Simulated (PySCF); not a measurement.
# The cost of calculations on C5H6ClFO

C5H6ClFO (SMILES FC1COC2CC12Cl) has 14 atoms, and is taken here as neutral and with spin multiplicity 1. An NMR calculation at the PBE0/pcSseg-1 level (173 basis functions) needed 19 s in PySCF, on 1 thread of an Arm Neoverse V2.

Neighbour distances include: C–Cl 1.75 Å, C–F 1.38 Å, C–O 1.39 to 1.42 Å, C–C 1.50 to 1.55 Å. NMR calculation with field gradients, computed with PySCF 2.14.0 (with in-house routines). Settings: pcSseg-1 (173 functions); density fitting. PBE0 took 19 s on 1 thread of an Arm Neoverse V2. Result: mean C shielding 121.7 ppm, mean H shielding 28.22 ppm, HOMO–LUMO gap 7.80 eV.

Another geometry was used too. Neighbour distances include: C–Cl 1.74 Å, C–F 1.37 Å, C–O 1.39 to 1.42 Å, C–C 1.50 to 1.54 Å. Single point, run with PySCF 2.14.0 (with in-house routines). Settings: cc-pVDZ (146 functions); density fitting; continuum solvent, acetone. TPSS took 13 s on 1 thread of an Arm Neoverse V2. Result: energy −829.45642 hartree, HOMO–LUMO gap 5.40 eV, dipole 2.91 D.

Each time is the wall time of a single run on a shared host, where other jobs can slow it. The results hold for the settings shown, and need not be converged.
